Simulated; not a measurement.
# How long does B3LYP take for BH4Cl?

BH4Cl (SMILES B.Cl) has 6 atoms, and is taken here as neutral and with spin multiplicity 1. A run at the B3LYP/def2-TZVPD level (119 basis functions) needed 8.1 s, on 1 thread of an Intel Xeon at 2.5 GHz (Skylake/Cascade Lake).

Neighbour distances: Cl–H 1.28 Å, B–H 1.16 to 1.17 Å. No bond of normal length joins HCl and BH3, which come within 2.39 Å. Single points, computed with an electronic-structure code. Each run used 1 thread of an Intel Xeon at 2.5 GHz (Skylake/Cascade Lake).

| Method | Basis | Energy (hartree) | Correlation energy (hartree) | Wall time | Notes |
| --- | --- | --- | --- | --- | --- |
| B97M-V | def2-TZVPD (119 functions) | −487.31825 | – | 15 s |  |
| HF | 6-31G* (42 functions) | −486.44934 | – | 0.88 s |  |
| B3LYP | def2-TZVPD (119 functions) | −487.46084 | – | 8.1 s |  |
| r²SCAN50-D3(BJ) | def2-TZVPD (119 functions) | −487.37073 | – | 7.2 s |  |
| ωB97M-V | def2-TZVPD (119 functions) | −487.37480 | – | 17 s |  |
| MP2 | 6-31G* (42 functions) | −486.65690 | −0.20756 | 0.87 s | 6 frozen orbitals |
| CCSD(T) | 6-31G* (42 functions) | −486.69605 | −0.24671 | 1.9 s | 6 frozen orbitals |

No ratio to B97M-V/def2-TZVPD is drawn for the higher levels, because of different settings or possibly different loads on the hosts. MP2/6-31G* gives 84 % of the correlation energy of CCSD(T)/6-31G*. A busy host probably lengthened several of these runs.

The B3LYP/def2-TZVPD run was launched with `dft run in.yaml --threads 1 --pin off --max-ram 2610MiB --events-out events.jsonl --progress --plain --runs-dir runs`.

Each time is the wall time of a single run on a shared host, where other jobs can slow it. The times of the program are those of a development build of December 2026. Unless noted, its times include a search for a lower state from other starts. The results hold for the settings shown, and need not be converged.
